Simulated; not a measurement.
# Timings for C2H5Si: r²SCAN, PBE0 and more

C2H5Si (SMILES CC=[SiH+]) has 8 atoms, and is taken here with a charge of +1 and with spin multiplicity 1. A geometry optimisation at the PBE0-D4/def2-TZVP level (129 basis functions) finished in 26 s, on 2 threads of an AMD EPYC 9B45 (Zen 5). Every run below took under a minute.

Neighbour distances: Si–C 1.75 Å, C–C 1.52 Å, Si–H 1.45 Å, C–H 1.08 to 1.09 Å. Single points, computed with an electronic-structure code. Hardware for each run: 1 thread of an Intel Xeon at 2.5 GHz (Skylake/Cascade Lake).

| Method | Basis | Energy (hartree) | Wall time | Notes |
| --- | --- | --- | --- | --- |
| r²SCAN-D4 | def2-SVP (71 functions) | −368.07069 | 2.6 s | no search from other starts |
| HF | STO-3G (24 functions) | −362.97706 | 0.38 s |  |

No cost ratio is given, since the runs differ in settings.

Neighbour distances at the start: Si–C 1.81 Å, C–C 1.46 Å, Si–H 1.52 Å, C–H 1.10 to 1.12 Å. Geometry optimisation, run with an electronic-structure code. Settings: def2-TZVP (129 functions). PBE0-D4 took 26 s on 2 threads of an AMD EPYC 9B45 (Zen 5). Result: energy −368.18823 hartree.

The PBE0-D4/def2-TZVP run was launched with `dft run in.yaml --threads 2 --pin off --events-out ev --progress --plain --max-ram 4352MiB`.

Times are wall-clock times, each measured once on a host shared with other jobs, which makes it rough. The times of the program are those of a development build of December 2026. Unless noted, its times include a search for a lower state from other starts. The results hold for the settings shown, and need not be converged.
